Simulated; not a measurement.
# Timings for TaS2: LDA, CCSD(T) and more

TaS2 has 3 atoms, and is taken here as neutral and with spin multiplicity 2. A run at the CCSD(T)/def2-TZVPP level (140 basis functions) needed 57 s, on 4 threads of an Arm Neoverse V2, building on an earlier run.

Neighbour distances: Ta–S 2.32 Å, S–S 2.07 Å. Single points, computed with an electronic-structure code. Settings: unrestricted; no search from other starts; core potential; started from an earlier run. Each run used 4 threads of an Arm Neoverse V2.

| Method | Basis | Energy (hartree) | Correlation energy (hartree) | Wall time | Notes |
| --- | --- | --- | --- | --- | --- |
| LDA | def2-TZVP (114 functions) | −850.53898 | – | 2.0 s |  |
| revPBE-D4 | def2-TZVP (114 functions) | −853.31150 | – | 1.8 s |  |
| r²SCAN-D4 | def2-TZVP (114 functions) | −853.35364 | – | 4.6 s |  |
| PBE0-D4 | def2-TZVP (114 functions) | −853.08985 | – | 3.2 s |  |
| CCSD(T) | def2-TZVPP (140 functions) | −852.18696 | −0.73932 | 57 s | 10 frozen orbitals |

No ratio to LDA/def2-TZVP is drawn for r²SCAN-D4/def2-TZVP, PBE0-D4/def2-TZVP or CCSD(T)/def2-TZVPP, because of different settings or a start from an earlier run. ⟨S²⟩ of the unrestricted determinant reaches 1.64, against 0.75 for a pure spin state. The T1 diagnostic reaches 0.059, so coupled cluster is less dependable here than usual.

The CCSD(T)/def2-TZVPP run was launched with `dft run in.yaml --threads 4 --pin off --events-out ev --progress --plain --max-ram 3916MiB`.

Times are wall-clock times, each measured once on a shared host, where other jobs can slow it. The program was a development build of December 2026, and later builds may differ in speed. Results belong to these settings; their convergence is not shown here.
